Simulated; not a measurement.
# Timings for Na3RuO4: LDA, r²SCAN and more

The system is a periodic cell of composition Na3RuO4. A run at the r²SCAN level (32 atoms, 3×3×4 k mesh) took 66 s, on 8 threads of an Intel Xeon Platinum 8259CL (Cascade Lake). Every run below took under five minutes.

Cell: 32 atoms, space group C2/m, edges of 8.395, 8.395 and 5.650 Å, angles of 102.7°, 102.7° and 98.6°, 11.58 Å³ per atom. Single points with forces, stress and field gradients, computed with an electronic-structure code. Settings: a 3×3×4 k mesh; spin-polarised. Hardware for each run: 8 threads of an Intel Xeon Platinum 8259CL (Cascade Lake).
- LDA+U (plane waves to 420 eV with PAW (an earlier set); U = 2.5 eV on Ru; also populations): 34 s; gap 0.70 eV, pressure −4.1 GPa, largest force 0.215 eV/Å, net moment 12.00 μB
- PBEsol (plane waves to 500 eV with PAW with unfrozen cores): 3.6 min; gap 0.28 eV, pressure 0.7 GPa, largest force 0.056 eV/Å, net moment 12.00 μB
- r²SCAN (plane waves to 500 eV with PAW (an earlier set); also populations): 66 s; gap 1.03 eV, pressure 0.9 GPa, largest force 0.361 eV/Å, net moment 12.00 μB

No ratio to LDA+U is drawn for r²SCAN, since the runs differ in settings.

The r²SCAN run was launched with `dft run input.yaml --threads 8 --pin off --max-ram 18432MiB --backend cpu --events-out ev --progress --plain --runs-dir out`.

Times are wall-clock times, each measured once on a shared host, where other jobs can slow it. The times of the program are those of a development build of December 2026. With spin, its times can include a search for a lower state. Gaps are read on the k mesh, which can miss the band edges. Some runs may not have reached the lowest state. Results belong to these settings; their convergence is not shown here.
